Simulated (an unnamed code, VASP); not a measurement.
# NbZn2Sb3: results and run times by method

The system is a crystal of composition NbZn2Sb3. A relaxation of cell and atoms at the r²SCAN+rVV10 level (6 atoms, 12×12×2 k mesh) needed 4.1 min in the unnamed code, on 2 threads of an Intel Xeon at 2.5 GHz (Skylake/Cascade Lake).

Starting cell: 6 atoms, space group P-3m1, edges of 3.482, 3.482 and 12.036 Å, angles of 90°, 90° and 120°, 21.06 Å³ per atom. Relaxation of cell and atoms, run with the unnamed code. Settings: plane waves to 500 eV with PAW; a 12×12×2 k mesh; no spin polarisation. r²SCAN+rVV10 took 4.1 min on 2 threads of an Intel Xeon at 2.5 GHz (Skylake/Cascade Lake). Result: relaxed volume 21.40 Å³/atom, no gap.

The cell is the same as at the start above. Single point with forces and stress, run with VASP 6.6.1. Settings: plane waves to 500 eV with PAW (Nb_sv, Sb, Zn); a 6×6×2 k mesh; no spin polarisation; PBEsol. Result: no gap, pressure 0.1 GPa, largest force 0.016 eV/Å.

The r²SCAN+rVV10 run was launched with `dft run input.yaml --threads 2 --pin off --max-ram 2211MiB --backend cpu --events-out ev --progress --plain --runs-dir out`.

Times are wall-clock times, each measured once on a shared host, where other jobs can slow it. The unnamed code was a development build of December 2026, and later builds may differ in speed. Results belong to these settings; their convergence is not shown here.
